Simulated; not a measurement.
# B2SiHOF at 4 levels of theory: results, times and hardware

B2SiHOF (SMILES FBB1[O+]=[Si-]1) has 6 atoms, and is taken here as neutral and with spin multiplicity 1. A run at the MP2/def2-TZVPP level (180 basis functions) finished in 4.5 s, on 1 thread of an Intel Xeon 6975P-C (Granite Rapids). Every run below took under ten seconds.

Neighbour distances include: Si–O 1.76 Å, B–Si 1.98 Å, B–F 1.33 Å, B–O 1.36 Å. Single points, run with an electronic-structure code. Each one ran with 1 thread of an Intel Xeon 6975P-C (Granite Rapids).

| Method | Basis | Energy (hartree) | Correlation energy (hartree) | HOMO–LUMO gap (eV) | Dipole (D) | Wall time | Notes |
| --- | --- | --- | --- | --- | --- | --- | --- |
| PBE0 | def2-TZVPD (206 functions) | −514.62043 | – | 3.39 | 1.72 | 6.0 s | also forces |
| MP2 | def2-TZVPP (180 functions) | −514.07224 | −0.75663 | – | – | 4.5 s | 9 frozen orbitals |
| CCSD(T) | def2-SVP (79 functions) | −513.58615 | −0.64873 | – | – | 4.2 s | 9 frozen orbitals |

No ratio to PBE0/def2-TZVPD is drawn for MP2/def2-TZVPP or CCSD(T)/def2-SVP, since the runs differ in settings.

Another geometry was used too. Neighbour distances include: Si–O 1.71 Å, B–Si 1.95 Å, B–F 1.35 Å, B–O 1.35 Å. Single point, computed with an electronic-structure code. Settings: def2-SVP (79 functions); no search from other starts. r²SCAN-D4 took 0.99 s on 1 thread of an Intel Xeon 6975P-C (Granite Rapids). Result: energy −514.47258 hartree, HOMO–LUMO gap 1.89 eV.

The MP2/def2-TZVPP run was launched with `dft run input.yaml --threads 1 --pin off --max-ram 2610MiB --events-out events.jsonl --progress --plain --runs-dir runs`.

Times are wall-clock times, each measured once on a host shared with other jobs, which makes it rough. The program was a development build of December 2026, and later builds may differ in speed. Unless noted, its times include a search for a lower state from other starts. The results hold for the settings shown, and need not be converged.
